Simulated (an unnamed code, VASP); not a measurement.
# The cost of calculations on V2O5

The system is a crystal of composition V2O5. A relaxation of cell and atoms at the r²SCAN level (7 atoms, 6×6×4 k mesh) finished in 30 s in the unnamed code, on 2 threads of an Intel Xeon 6975P-C (Granite Rapids).

Starting cell: 7 atoms, space group Cmmm, edges of 3.714, 3.733 and 6.575 Å, angles of 90°, 106.4° and 90°, 12.49 Å³ per atom. Relaxation of cell and atoms, run with the unnamed code. Settings: plane waves to 500 eV with PAW; a 6×6×4 k mesh; no spin polarisation. r²SCAN took 30 s on 2 threads of an Intel Xeon 6975P-C (Granite Rapids). Result: relaxed volume 11.30 Å³/atom, gap 0.07 eV.

Another cell: 7 atoms, space group P2/m, edges of 4.908, 3.228 and 6.300 Å, angles of 90°, 99.1° and 90°, 14.08 Å³ per atom. Single point with forces, stress and fields on a grid, computed with VASP 6.6.1. Settings: plane waves to 520 eV with PAW (O, V_sv); a 6×6×4 k mesh; no spin polarisation; PBEsol. Result: gap 1.60 eV, pressure 1.0 GPa, largest force 0.314 eV/Å.

The r²SCAN run was launched with `dft run input.yaml --threads 2 --pin off --max-ram 5120MiB --backend cpu --events-out ev --progress --plain --runs-dir out`.

Each time is the wall time of a single run on a host shared with other jobs, which makes it rough. The unnamed code was a development build of December 2026, and later builds may differ in speed. Gaps are read on the k mesh, which can miss the band edges. Results belong to these settings; their convergence is not shown here.
